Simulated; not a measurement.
# Timings for CCl3F: PBE, CCSD(T) and more

CCl3F has 5 atoms, and is taken here with a charge of +1 and with spin multiplicity 2. A run at the CCSD(T)/def2-TZVPP level (188 basis functions) needed 4.9 min, on 4 threads of an Arm Neoverse V1.

Neighbour distances: C–Cl 1.76 Å, C–F 1.33 Å. Single points, computed with an electronic-structure code. Settings: unrestricted. Each one ran with 4 threads of an Arm Neoverse V1.

| Method | Basis | Energy (hartree) | Correlation energy (hartree) | Wall time | Notes |
| --- | --- | --- | --- | --- | --- |
| PBE-D4 | def2-TZVPP (188 functions) | −1517.54691 | – | 14 s |  |
| r²SCAN-D4 | def2-TZVPP (188 functions) | −1518.07554 | – | 30 s |  |
| B3LYP-D4 | def2-TZVPP (188 functions) | −1518.26509 | – | 7.5 s |  |
| PBE0-D4 | def2-TZVPP (188 functions) | −1517.63001 | – | 8.5 s |  |
| ωB97M-V | def2-TZVPP (188 functions) | −1518.10617 | – | 47 s |  |
| B2PLYP | def2-TZVPP (188 functions) | −1517.73698 | – | 19 s | 17 frozen orbitals |
| MP2 | def2-QZVPP (324 functions) | −1516.53349 | −1.03595 | 3.2 min | 17 frozen orbitals |
| CCSD(T) | def2-TZVPP (188 functions) | −1516.50312 | −1.05038 | 4.9 min | 17 frozen orbitals |

No ratio to PBE-D4/def2-TZVPP is drawn for the higher levels, because of different settings or searches for a lower state. The T1 diagnostic reaches 0.061, so coupled cluster is less dependable here than usual.

The CCSD(T)/def2-TZVPP run was launched with `dft run in.yaml --threads 4 --pin off --events-out ev --progress --plain --max-ram 10444MiB`.

Times are wall-clock times, each measured once on a host shared with other jobs, which makes it rough. The times of the program are those of a development build of December 2026. Unless noted, its times include a search for a lower state from other starts. The results hold for the settings shown, and need not be converged.
